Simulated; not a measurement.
# Al32BiN31 at 2 levels of theory: results, times and hardware

The system is a supercell of composition Al32BiN31 with a charge of −1 per cell. A run at the HSE06 level (64 atoms, 1×1×1 shifted k mesh) finished in 15 s, on one NVIDIA GB200 GPU and 8 threads of an Arm Neoverse V2. Every run below took under a minute.

Cell: 64 atoms, edges of 8.755 Å, angles of 90°, 10.49 Å³ per atom. Single points with forces, populations and analysis of states, run with an electronic-structure code. Settings: a 1×1×1 shifted k mesh; spin-polarised; symmetry off. Hardware for each run: one NVIDIA GB200 GPU and 8 threads of an Arm Neoverse V2.
- r²SCAN (plane waves to 500 eV with PAW): 5.0 s; gap 0.62 eV, largest force 0.142 eV/Å, net moment 1.00 μB
- HSE06 (plane waves to 420 eV with PAW): 15 s; gap 0.74 eV, largest force 0.162 eV/Å, net moment 1.00 μB

No cost ratio is given, since the runs differ in settings. At one k point in this cell, the results of HSE06 may be off.

The HSE06 run was launched with `dft run in.yaml --threads 8 --pin off --max-ram 118750MiB --runs-dir r --events-out ev --progress --plain --backend cuda --devices 0, --max-vram 170GiB`.

Each time is the wall time of a single run on a host shared with other jobs, which makes it rough. Other jobs may have used the GPU too. The times of the program are those of a development build of December 2026. With spin, its times can include a search for a lower state. Gaps lie between the cell's highest filled and lowest empty level on the k mesh. The 1×1×1 mesh is coarse, and a denser one would cost more. The results hold for the settings shown, and need not be converged.
